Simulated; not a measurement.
# Timings for C2H6ClGaS: HF and r²SCAN

C2H6ClGaS has 11 atoms, and is taken here as neutral and with spin multiplicity 1. A run at the r²SCAN-D4/def2-SVP level (126 basis functions) needed 3.6 s, on 2 threads of an Arm Neoverse V2.

Neighbour distances include: Ga–Cl 2.40 Å, Ga–S 2.66 Å, Ga–C 2.00 to 2.01 Å, C–Cl 1.84 Å. Single points, computed with an electronic-structure code. Each run used 2 threads of an Arm Neoverse V2.
- r²SCAN-D4 (def2-SVP, 126 functions; no search from other starts): 3.6 s; energy −2862.35640 hartree, HOMO–LUMO gap 5.29 eV
- HF (STO-3G, 52 functions): 0.36 s; energy −2826.91976 hartree

No ratio is drawn from the two times, since the runs differ in settings.

The r²SCAN-D4/def2-SVP run was launched with `dft run input.yaml --threads 2 --pin off --max-ram 5220MiB --events-out events.jsonl --progress --plain --runs-dir runs`.

Times are wall-clock times, each measured once on a host shared with other jobs, which makes it rough. The program was a development build of December 2026, and later builds may differ in speed. Unless noted, its times include a search for a lower state from other starts. The results hold for the settings shown, and need not be converged.
